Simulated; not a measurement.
GaSiH2O: results and run times by method

GaSiH2O (SMILES [O-][SiH-][GaH+]) has 5 atoms, and is taken here with a charge of −1 and with spin multiplicity 1. A run at the r²SCAN-D4/def2-SVPD level (101 basis functions) took 5.1 s, on 1 thread of an Intel Xeon at 2.5 GHz (Skylake/Cascade Lake).

Neighbour distances: Ga–Si 1.44 Å, Si–O 1.37 Å, Ga–H 1.11 Å, Si–H 1.34 Å. Single points, run with an electronic-structure code. Each one ran with 1 thread of an Intel Xeon at 2.5 GHz (Skylake/Cascade Lake).

Method     Basis                      Energy (hartree)  Wall time  Notes
r²SCAN-D4  def2-SVPD (101 functions)  −2289.57287       5.1 s      no search from other starts
HF         STO-3G (34 functions)      −2260.77215       1.1 s

No cost ratio is given, since the runs differ in settings.

The r²SCAN-D4/def2-SVPD run was launched with:
    dft run input.yaml --threads 1 --pin off --max-ram 2610MiB --events-out events.jsonl --progress --plain --runs-dir runs

Times are wall-clock times, each measured once on a host shared with other jobs, which makes it rough. The program was a development build of December 2026, and later builds may differ in speed. Unless noted, its times include a search for a lower state from other starts. The results hold for the settings shown, and need not be converged.
